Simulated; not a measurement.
# C4H8F2Se at 2 levels of theory: results, times and hardware

C4H8F2Se (SMILES C[Se]CCC(F)F) has 15 atoms, and is taken here as neutral and with spin multiplicity 1. A run at the r²SCAN-D4/def2-SVP level (156 basis functions) needed 1.4 s, on 4 threads of an Intel Xeon Platinum 8375C (Ice Lake). Every run below took under ten seconds.

Neighbour distances: C–Se 1.96 to 1.97 Å, C–F 1.35 to 1.36 Å, C–C 1.52 Å, C–H 1.09 to 1.10 Å. Single points, run with an electronic-structure code. Each run used 4 threads of an Intel Xeon Platinum 8375C (Ice Lake).
- r²SCAN-D4 (def2-SVP, 156 functions; no search from other starts): 1.4 s; energy −2757.73144 hartree
- HF (STO-3G, 56 functions): 0.24 s; energy −2723.92752 hartree

No cost ratio is given, since the runs differ in settings.

The r²SCAN-D4/def2-SVP run was launched with `dft run input.yaml --threads 4 --pin off --max-ram 7830MiB --events-out events.jsonl --progress --plain --runs-dir runs`.

Each time is the wall time of a single run on a host shared with other jobs, which makes it rough. The times of the program are those of a development build of December 2026. Unless noted, its times include a search for a lower state from other starts. The results hold for the settings shown, and need not be converged.
